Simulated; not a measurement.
Timings for WCo3: PBE, MP2 and more

WCo3 has 4 atoms, and is taken here with a charge of +1 and with spin multiplicity 5, which need not be its ground state. A run at the MP2/def2-TZVP level (175 basis functions) finished in 81 s, on 4 threads of an Arm Neoverse V1, building on an earlier run. Every run below took under five minutes.

Neighbour distances: W–Co 2.19 to 2.68 Å, Co–Co 2.18 Å. Single points, run with an electronic-structure code. Settings: def2-TZVP (175 functions); unrestricted; no search from other starts; core potential; started from an earlier run. Hardware for each run: 4 threads of an Arm Neoverse V1.

Method        Energy (hartree)  Correlation energy (hartree)  Wall time  Notes
LDA           −4207.43047       –                             11 s
PBE-D4        −4214.51286       –                             20 s
r²SCAN-D4     −4215.10476       –                             94 s
CAM-B3LYP-D4  −4215.20961       –                             1.9 min
PBE0-D4       −4214.34276       –                             1.7 min
MP2           −4211.93954       −1.79017                      81 s       15 frozen orbitals

No ratio to PBE-D4 is drawn for the higher levels, because of a start from an earlier run. ⟨S²⟩ of the unrestricted determinant reaches 10.76, against 6.00 for a pure spin state.

The MP2 run was launched with:
    dft run in.yaml --threads 4 --pin off --events-out ev --progress --plain --max-ram 4787MiB

Each time is the wall time of a single run on a host shared with other jobs, which makes it rough. The times of the program are those of a development build of December 2026. The results hold for the settings shown, and need not be converged.
